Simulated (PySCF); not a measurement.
# Timings for C7H11Cl: PBE, PBE0 and more

C7H11Cl (SMILES CC1C(C)(Cl)C12CC2) has 19 atoms, and is taken here as neutral and with spin multiplicity 1. A TDDFT calculation at the PBE0/def2-SVPD level (255 basis functions) took 51 s in PySCF, on 1 thread of an Arm Neoverse V2. Every run below took under a minute.

Neighbour distances: C–Cl 1.78 Å, C–C 1.48 to 1.52 Å, C–H 1.08 to 1.09 Å. TDDFT calculations with polarisability, computed with PySCF 2.14.0 (with in-house routines). Settings: density fitting. Each run used 1 thread of an Arm Neoverse V2.
- PBE (pcseg-1, 171 functions; 1 singlet and 2 triplets; Tamm–Dancoff): 40 s; lowest singlet excitation 6.15 eV, HOMO–LUMO gap 5.87 eV
- PBE0 (def2-SVPD, 255 functions; 6 singlets and 2 triplets): 51 s; lowest singlet excitation 6.52 eV, HOMO–LUMO gap 7.99 eV
- X3LYP (def2-SVPD, 255 functions; 6 singlets): 44 s; lowest singlet excitation 6.40 eV, HOMO–LUMO gap 7.55 eV

No ratio to PBE/pcseg-1 is drawn for PBE0/def2-SVPD or X3LYP/def2-SVPD, since the runs differ in settings.

Each time is the wall time of a single run on a host shared with other jobs, which makes it rough. Results belong to these settings; their convergence is not shown here.
